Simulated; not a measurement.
# BSi2H7O at 2 levels of theory: results, times and hardware

BSi2H7O has 11 atoms, and is taken here with a charge of +1 and with spin multiplicity 2. A run at the B97M-V/aug-cc-pVTZ level (353 basis functions) finished in 3.2 min, on 2 threads of an AMD EPYC. Every run below took under five minutes.

Neighbour distances include: Si–O 1.65 Å, B–Si 2.00 to 2.01 Å, Si–H 1.49 to 1.50 Å, O–H 0.96 Å. Single points, run with an electronic-structure code. Settings: unrestricted. Each one ran with 2 threads of an AMD EPYC.
- PBEsol-D3(BJ)-ATM (def2-TZVPP, 244 functions; also forces): 57 s; energy −681.05601 hartree
- B97M-V (aug-cc-pVTZ, 353 functions): 3.2 min; energy −682.80771 hartree

No ratio is drawn from the two times, since the runs differ in settings.

The B97M-V/aug-cc-pVTZ run was launched with `dft run in.yaml --threads 2 --pin off --events-out ev --progress --plain --max-ram 4352MiB`.

Times are wall-clock times, each measured once on a shared host, where other jobs can slow it. The times of the program are those of a development build of December 2026. Unless noted, its times include a search for a lower state from other starts. The results hold for the settings shown, and need not be converged.
